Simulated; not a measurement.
# What PBE and CCSD(T) cost for C8H8O2RuS

C8H8O2RuS has 20 atoms, and is taken here as neutral and with spin multiplicity 1. A run at the CCSD(T)/def2-SVP level (229 basis functions) finished in 10 s, on one NVIDIA H100 GPU and 2 threads of an AMD EPYC 7R13 (Zen 3), building on an earlier run. Every run below took under a minute.

Neighbour distances include: Ru–S 2.42 Å, Ru–C 1.85 to 2.34 Å, C–O 1.16 Å, C–C 1.43 to 1.50 Å. Single points, computed with an electronic-structure code. Settings: no search from other starts. Hardware for each run: one NVIDIA H100 GPU and 2 threads of an AMD EPYC 7R13 (Zen 3).

| Method | Basis | Energy (hartree) | Correlation energy (hartree) | HOMO–LUMO gap (eV) | Dipole (D) | Wall time | Notes |
| --- | --- | --- | --- | --- | --- | --- | --- |
| BLYP-D4 | def2-TZVP (435 functions) | −953.41824 | – | 2.31 | – | 6.5 s | density fitting; core potential; started from an earlier run |
| PBE-D4 | def2-TZVP (435 functions) | −952.88784 | – | 2.32 | 4.50 | 6.5 s | density fitting; core potential; started from an earlier run; also forces |
| r²SCAN-D4 | def2-TZVP (435 functions) | −953.32326 | – | 2.63 | – | 4.8 s | density fitting; core potential; started from an earlier run |
| HF | STO-3G (94 functions) | −5242.53295 | – | 11.33 | – | 4.7 s |  |
| BHLYP-D4 | def2-TZVP (435 functions) | −953.12370 | – | 6.55 | – | 6.0 s | density fitting; core potential; started from an earlier run |
| PBE0-D4 | def2-TZVP (435 functions) | −952.87127 | – | 4.38 | – | 4.5 s | density fitting; core potential; started from an earlier run |
| MP2 | def2-TZVP (435 functions) | −951.72232 | −2.51451 | – | – | 7.5 s | 15 frozen orbitals; core potential; started from an earlier run |
| RPA@PBE | def2-TZVP (435 functions) | −952.76109 | −3.71646 | – | – | 11 s | 15 frozen orbitals; core potential; started from an earlier run |
| CCSD(T) | def2-SVP (229 functions) | −950.67494 | −2.15321 | – | – | 10 s | 15 frozen orbitals; core potential; started from an earlier run |

No ratio to PBE-D4/def2-TZVP is drawn for the higher levels, since the runs differ in settings.

Another geometry was used too. Neighbour distances include: Ru–S 2.44 Å, Ru–C 1.83 to 2.34 Å, C–O 1.17 to 1.24 Å, C–C 1.34 to 1.55 Å. The geometry need not be a minimum. Single point with forces, computed with an electronic-structure code. Settings: STO-3G (94 functions); no search from other starts. PBE0-DH (29 frozen orbitals) took 9.0 s on one NVIDIA H100 GPU and 2 threads of an AMD EPYC 7R13 (Zen 3). Result: energy −5246.72182 hartree.

The CCSD(T)/def2-SVP run was launched with `dft run in.yaml --threads 2 --pin off --events-out ev --progress --plain --max-ram 32768MiB --backend cuda --devices 0, --max-vram 18GiB`.

Each time is the wall time of a single run on a host shared with other jobs, which makes it rough. Other jobs may have used the GPU too. The times of the program are those of a development build of December 2026. Results belong to these settings; their convergence is not shown here.
